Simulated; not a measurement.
Timings for AlSi2H3: r²SCAN, CCSD(T) and more

AlSi2H3 (SMILES [Al]1[SiH+][SiH2]1) has 6 atoms, and is taken here with a charge of +1 and with spin multiplicity 2. A run at the CCSD(T)/def2-SVP level (69 basis functions) needed 5.7 s, on 1 thread of an Arm Neoverse V1. Every run below took under a minute.

Neighbour distances: Si–Si 2.22 Å, Al–Si 2.45 to 2.69 Å, Si–H 1.50 to 1.56 Å. Single points, run with an electronic-structure code. Settings: unrestricted. Each run used 1 thread of an Arm Neoverse V1.

Method   Basis                       Energy (hartree)  Correlation energy (hartree)  Wall time  Notes
MP2      def2-TZVPP (168 functions)  −821.48208        −0.25913                      20 s       15 frozen orbitals
CCSD(T)  def2-SVP (69 functions)     −821.20812        −0.27534                      5.7 s      15 frozen orbitals

No cost ratio is given, since the runs differ in settings. ⟨S²⟩ of the unrestricted determinant reaches 1.08, against 0.75 for a pure spin state. The T1 diagnostic reaches 0.059, so coupled cluster is less dependable here than usual.

Another geometry was used too. Neighbour distances: Si–Si 2.48 Å, Al–Si 2.44 to 2.64 Å, Si–H 1.48 to 1.50 Å. Single point, run with an electronic-structure code. Settings: def2-SVP (69 functions); unrestricted; no search from other starts. r²SCAN-D4 took 6.6 s on 1 thread of an Arm Neoverse V1. Result: energy −822.48555 hartree.

The CCSD(T)/def2-SVP run was launched with:
    dft run input.yaml --threads 1 --pin off --max-ram 2610MiB --events-out events.jsonl --progress --plain --runs-dir runs

Each time is the wall time of a single run on a shared host, where other jobs can slow it. The program was a development build of December 2026, and later builds may differ in speed. Unless noted, its times include a search for a lower state from other starts. The results hold for the settings shown, and need not be converged.
